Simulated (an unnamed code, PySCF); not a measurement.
# How long does PBE0 take for C4H6N2O2Si?

C4H6N2O2Si (SMILES O=COc1cncn1[SiH3]) has 15 atoms, and is taken here as neutral and with spin multiplicity 1. An NMR calculation at the PBE0/pcSseg-1 level (190 basis functions) finished in 64 s in PySCF, on 1 thread of an Arm Neoverse N1.

Neighbour distances include: Si–N 1.81 Å, C–O 1.20 to 1.37 Å, C–N 1.30 to 1.38 Å, C–C 1.37 Å. NMR calculations, run with PySCF 2.14.0 (with in-house routines). Settings: pcSseg-1 (190 functions); density fitting. Each one ran with 1 thread of an Arm Neoverse N1.

| Method | Mean C shielding (ppm) | Mean H shielding (ppm) | HOMO–LUMO gap (eV) | Wall time | Notes |
| --- | --- | --- | --- | --- | --- |
| KT3 | 50.1 | 25.25 | 3.65 | 68 s |  |
| PBE0 | 40.6 | 25.06 | 5.63 | 64 s | also field gradients and fields on a grid |

No cost ratio is given, since the runs differ in settings.

Another geometry was used too. Neighbour distances include: Si–N 1.76 Å, C–O 1.19 to 1.37 Å, C–N 1.30 to 1.37 Å, C–C 1.36 Å. Single point, computed with the unnamed code. Settings: def2-SVP (160 functions); no search from other starts. r²SCAN-D4 result: energy −704.83537 hartree.

The r²SCAN-D4/def2-SVP run was launched with `dft run input.yaml --threads 4 --pin off --max-ram 7830MiB --events-out events.jsonl --progress --plain --runs-dir runs`.

Each time is the wall time of a single run on a host shared with other jobs, which makes it rough. The unnamed code was a development build of December 2026. The results hold for the settings shown, and need not be converged.
